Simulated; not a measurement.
# Ni2O2 at 9 levels of theory: results, times and hardware

Ni2O2 has 4 atoms, and is taken here as neutral and with spin multiplicity 1. A run at the RPA@PBE/def2-TZVP level (152 basis functions) needed 19 s, on 4 threads of an Arm Neoverse V2, building on an earlier run. Every run below took under a minute.

Neighbour distances: Ni–Ni 2.25 Å, Ni–O 1.62 to 1.71 Å. Single points, run with an electronic-structure code. Settings: no search from other starts. Each run used 4 threads of an Arm Neoverse V2.

| Method | Basis | Energy (hartree) | Correlation energy (hartree) | HOMO–LUMO gap (eV) | Wall time | Notes |
| --- | --- | --- | --- | --- | --- | --- |
| PBE-D4 | def2-TZVP (152 functions) | −3166.55288 | – | 0.51 | 1.4 s | started from an earlier run |
| revPBE-D4 | def2-TZVP (152 functions) | −3166.93777 | – | 0.52 | 1.5 s | started from an earlier run |
| r²SCAN-D4 | def2-TZVP (152 functions) | −3167.03172 | – | 0.68 | 3.5 s | started from an earlier run |
| HF | 6-31G (72 functions) | −3162.53837 | – | 6.05 | 1.0 s |  |
| B3LYP-D4 | def2-TZVP (152 functions) | −3167.16495 | – | 2.43 | 2.6 s | started from an earlier run |
| HSE06-D4 | def2-TZVP (152 functions) | −3166.39707 | – | 2.17 | 2.7 s | started from an earlier run |
| LC-ωPBE | def2-TZVP (152 functions) | −3166.54435 | – | 7.87 | 4.7 s | started from an earlier run |
| MP2 | 6-31G* (96 functions) | −3163.71432 | −1.12070 | – | 14 s | 12 frozen orbitals |
| RPA@PBE | def2-TZVP (152 functions) | −3165.54483 | −2.78715 | – | 19 s | 12 frozen orbitals; started from an earlier run |

No ratio to PBE-D4/def2-TZVP is drawn for the higher levels, because of different settings or a start from an earlier run.

The RPA@PBE/def2-TZVP run was launched with `dft run in.yaml --threads 4 --pin off --events-out ev --progress --plain --max-ram 3916MiB`.

Each time is the wall time of a single run on a shared host, where other jobs can slow it. The program was a development build of December 2026, and later builds may differ in speed. The results hold for the settings shown, and need not be converged.
